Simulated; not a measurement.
# How long does CCSD(T) take for C2FO?

C2FO (SMILES [C]=C([O-])F) has 4 atoms, and is taken here with a charge of −1 and with spin multiplicity 1. A run at the CCSD(T)/def2-TZVPPD level (154 basis functions) took 71 s, on 1 thread of an Intel Xeon at 2.5 GHz (Skylake/Cascade Lake). Every run below took under five minutes.

Neighbour distances: C–F 1.45 Å, C–O 1.28 Å, C–C 1.31 Å. Single points, run with an electronic-structure code. Each run used 1 thread of an Intel Xeon at 2.5 GHz (Skylake/Cascade Lake).
- r²SCAN-D4 (def2-SVPD, 86 functions; no search from other starts): 2.5 s; energy −250.86032 hartree
- HF (STO-3G, 20 functions): 0.23 s; energy −246.30969 hartree

No cost ratio is given, since the runs differ in settings.

Another geometry was used too. Neighbour distances: C–F 1.47 Å, C–O 1.24 Å, C–C 1.36 Å. Single point, computed with an electronic-structure code. Settings: def2-TZVPPD (154 functions). CCSD(T) (4 frozen orbitals) took 71 s on 1 thread of an Intel Xeon at 2.5 GHz (Skylake/Cascade Lake). Result: energy −250.83880 hartree, correlation energy −0.81791 hartree.

The CCSD(T)/def2-TZVPPD run was launched with `dft run input.yaml --threads 1 --pin off --max-ram 2610MiB --events-out events.jsonl --progress --plain --runs-dir runs`.

Each time is the wall time of a single run on a shared host, where other jobs can slow it. The times of the program are those of a development build of December 2026. Unless noted, its times include a search for a lower state from other starts. The results hold for the settings shown, and need not be converged.
